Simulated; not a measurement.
# Timings for TiH4: PBE, CCSDTQ and more

TiH4 has 5 atoms, and is taken here with a charge of +1 and with spin multiplicity 4, which need not be its ground state. A run at the CCSDTQ/def2-SVP level (51 basis functions) finished in 2.1 min, on one NVIDIA H100 GPU and 2 threads of an AMD EPYC 7R13 (Zen 3). Every run below took under five minutes.

Neighbour distances: Ti–H 1.98 Å. Single points, run with an electronic-structure code. Settings: def2-SVP (51 functions).

| Method | Energy (hartree) | Correlation energy (hartree) | Wall time | Hardware | Notes |
| --- | --- | --- | --- | --- | --- |
| PBE | −851.12597 | – | 17 s | 1 thread, AMD EPYC 7R13 (Zen 3) | unrestricted |
| r²SCAN | −851.34261 | – | 53 s | 1 thread, AMD EPYC 7R13 (Zen 3) | unrestricted |
| HF | −850.32948 | – | 4.5 s | 1 thread, AMD EPYC 7R13 (Zen 3) | unrestricted |
| B3LYP | −851.39603 | – | 6.0 s | 1 thread, AMD EPYC 7R13 (Zen 3) | unrestricted |
| PBE0 | −851.16831 | – | 7.5 s | 1 thread, AMD EPYC 7R13 (Zen 3) | unrestricted |
| ωB97M-V | −851.29203 | – | 36 s | 1 thread, AMD EPYC 7R13 (Zen 3) | unrestricted |
| B2PLYP | −851.10712 | – | 15 s | 1 thread, AMD EPYC 7R13 (Zen 3) | 9 frozen orbitals; unrestricted |
| RPA@PBE | −850.52378 | −0.20912 | 24 s | 1 thread, AMD EPYC 7R13 (Zen 3) | 9 frozen orbitals; unrestricted |
| CCSD(T) | −850.43342 | −0.10394 | 36 s | 1 thread, AMD EPYC 7R13 (Zen 3) | 9 frozen orbitals; unrestricted |
| CCSDT(Q) | −850.43375 | −0.10426 | 70 s | 1 thread, AMD EPYC 7R13 (Zen 3) | 9 frozen orbitals; unrestricted |
| CCSDTQ | −850.43150 | −0.10504 | 2.1 min | 1 × NVIDIA H100 + 2 threads, AMD EPYC 7R13 (Zen 3) | 9 frozen orbitals; restricted open-shell |

No ratio to PBE is drawn for the higher levels, because of different hardware or settings or searches for a lower state. CCSDT(Q) lies 0.33 millihartree below CCSD(T).

The CCSDTQ run was launched with `dft run in.yaml --threads 2 --pin off --events-out ev --progress --plain --max-ram 23808MiB --backend cuda --devices 0, --max-vram 18GiB`.

Each time is the wall time of a single run on a shared host, where other jobs can slow it. Other jobs may have used the GPU too. The program was a development build of December 2026, and later builds may differ in speed. Unless noted, its times include a search for a lower state from other starts. Results belong to these settings; their convergence is not shown here.
